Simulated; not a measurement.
# SnSiH4F at 11 levels of theory: results, times and hardware

SnSiH4F (SMILES [F][SnH][SiH3]) has 7 atoms, and is taken here as neutral and with spin multiplicity 2. A run at the CCSD(T)/def2-TZVPP level (179 basis functions) needed 89 s, on 4 threads of an Intel Xeon Platinum 8375C (Ice Lake). Every run below took under five minutes.

Neighbour distances: Sn–Si 2.60 Å, Sn–F 1.94 Å, Sn–H 1.73 Å, Si–H 1.48 to 1.49 Å. Single points, run with an electronic-structure code. Settings: unrestricted; core potential. Hardware for each run: 4 threads of an Intel Xeon Platinum 8375C (Ice Lake).

| Method | Basis | Energy (hartree) | Correlation energy (hartree) | Dipole (D) | Wall time | Notes |
| --- | --- | --- | --- | --- | --- | --- |
| LDA | def2-TZVPP (179 functions) | −603.91727 | – | – | 1.0 s |  |
| revPBE-D4 | def2-TZVPP (179 functions) | −606.05722 | – | – | 1.7 s |  |
| B97M-V | def2-TZVPP (179 functions) | −605.98031 | – | – | 5.5 s |  |
| r²SCAN-D4 | def2-TZVPP (179 functions) | −606.10502 | – | 2.76 | 3.3 s | also forces |
| HSE06-D4 | def2-TZVPP (179 functions) | −605.86615 | – | – | 3.1 s |  |
| PBE0-D4 | def2-TZVPP (179 functions) | −605.87904 | – | – | 2.3 s |  |
| ωB97X-V | def2-TZVPP (179 functions) | −605.98915 | – | – | 7.0 s |  |
| PBE-QIDH | def2-TZVPP (179 functions) | −605.57763 | – | – | 4.5 s | 10 frozen orbitals |
| MP2 | def2-QZVPP (329 functions) | −605.06111 | −0.93223 | – | 10 s | 10 frozen orbitals |
| RPA@PBE | def2-TZVPP (179 functions) | −605.14703 | −1.09411 | – | 5.5 s | 10 frozen orbitals |
| CCSD(T) | def2-TZVPP (179 functions) | −604.84386 | −0.73148 | – | 89 s | 10 frozen orbitals |

No ratio to LDA/def2-TZVPP is drawn for the higher levels, because of different settings or searches for a lower state.

The CCSD(T)/def2-TZVPP run was launched with `dft run in.yaml --threads 4 --pin off --events-out ev --progress --plain --max-ram 10444MiB`.

Times are wall-clock times, each measured once on a shared host, where other jobs can slow it. The times of the program are those of a development build of December 2026. Unless noted, its times include a search for a lower state from other starts. Results belong to these settings; their convergence is not shown here.
